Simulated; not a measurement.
# How long does PBE0 take for Ge2H4Se2?

Ge2H4Se2 has 8 atoms, and is taken here with a charge of −1 and with spin multiplicity 2. A run at the PBE0-D4/def2-TZVPD level (258 basis functions) finished in 15 s, on 4 threads of an Intel Xeon 6975P-C (Granite Rapids). Every run below took under a minute.

Neighbour distances: Ge–Se 2.39 Å, Ge–H 1.55 Å. Single points, computed with an electronic-structure code. Settings: def2-TZVPD (258 functions); unrestricted; no search from other starts. Each one ran with 4 threads of an Intel Xeon 6975P-C (Granite Rapids).

| Method | Energy (hartree) | Wall time | Notes |
| --- | --- | --- | --- |
| PBE-D4 | −8958.29903 | 6.0 s | started from an earlier run |
| revPBE-D4 | −8958.94628 | 5.5 s | started from an earlier run |
| PBE0-D4 | −8958.55889 | 15 s |  |

No ratio to PBE-D4 is drawn for PBE0-D4, since the runs differ in settings. The highest filled level lies above zero in at least one run, where the extra charge is then held only by the finite basis.

The PBE0-D4 run was launched with `dft run in.yaml --threads 4 --pin off --events-out ev --progress --plain --max-ram 8704MiB`.

Each time is the wall time of a single run on a host shared with other jobs, which makes it rough. The times of the program are those of a development build of December 2026. The results hold for the settings shown, and need not be converged.
